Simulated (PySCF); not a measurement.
How long does TPSS take for CeH2O2?

CeH2O2 has 5 atoms, and is taken here as neutral and with spin multiplicity 1. A run at the TPSS level (69 basis functions) needed 4.0 s in PySCF, on 2 threads of an Intel Xeon Platinum 8488C (Sapphire Rapids), building on an earlier run. Every run below took under ten seconds.

Neighbour distances: Ce–O 2.22 Å, O–H 0.96 Å. Single points with forces, computed with PySCF 2.14.0. Settings: Ce lcecp-0-SVP with ECP48, O def2-SVP, H def2-SVP (69 functions); density fitting; 2 f electrons in the core, outside the multiplicity; started from an earlier run. Hardware for each run: 2 threads of an Intel Xeon Platinum 8488C (Sapphire Rapids).

Method  Energy (hartree)  HOMO–LUMO gap (eV)  Dipole (D)  Wall time
PBE     −178.13796        3.33                3.24        2.9 s
TPSS    −178.30576        3.52                3.40        4.0 s

No cost ratio is given, because of a start from an earlier run.

The TPSS run was launched with:
    OMP_NUM_THREADS=2 python run.py

Times are wall-clock times, each measured once on a host shared with other jobs, which makes it rough. The results hold for the settings shown, and need not be converged.
